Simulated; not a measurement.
# What HF and r²SCAN cost for Ga2H4O2F2

Ga2H4O2F2 has 10 atoms, and is taken here as neutral and with spin multiplicity 1. A run at the r²SCAN-D4/def2-SVP level (140 basis functions) took 3.9 s, on 2 threads of an Arm Neoverse V1. Every run below took under ten seconds.

Neighbour distances include: Ga–Ga 2.61 Å, Ga–F 1.76 to 1.77 Å, Ga–O 1.72 Å, Ga–H 1.50 Å. No bond of normal length joins Ga2H2OF2 and H2O, which come within 2.20 Å. Single points, run with an electronic-structure code. Each run used 2 threads of an Arm Neoverse V1.

| Method | Basis | Energy (hartree) | HOMO–LUMO gap (eV) | Wall time | Notes |
| --- | --- | --- | --- | --- | --- |
| r²SCAN-D4 | def2-SVP (140 functions) | −4201.44253 | 5.06 | 3.9 s | no search from other starts |
| HF | STO-3G (60 functions) | −4147.83538 | – | 0.67 s |  |

No ratio is drawn from the two times, since the runs differ in settings.

The r²SCAN-D4/def2-SVP run was launched with `dft run input.yaml --threads 2 --pin off --max-ram 6090MiB --events-out events.jsonl --progress --plain --runs-dir runs`.

Times are wall-clock times, each measured once on a host shared with other jobs, which makes it rough. The program was a development build of December 2026, and later builds may differ in speed. Unless noted, its times include a search for a lower state from other starts. The results hold for the settings shown, and need not be converged.
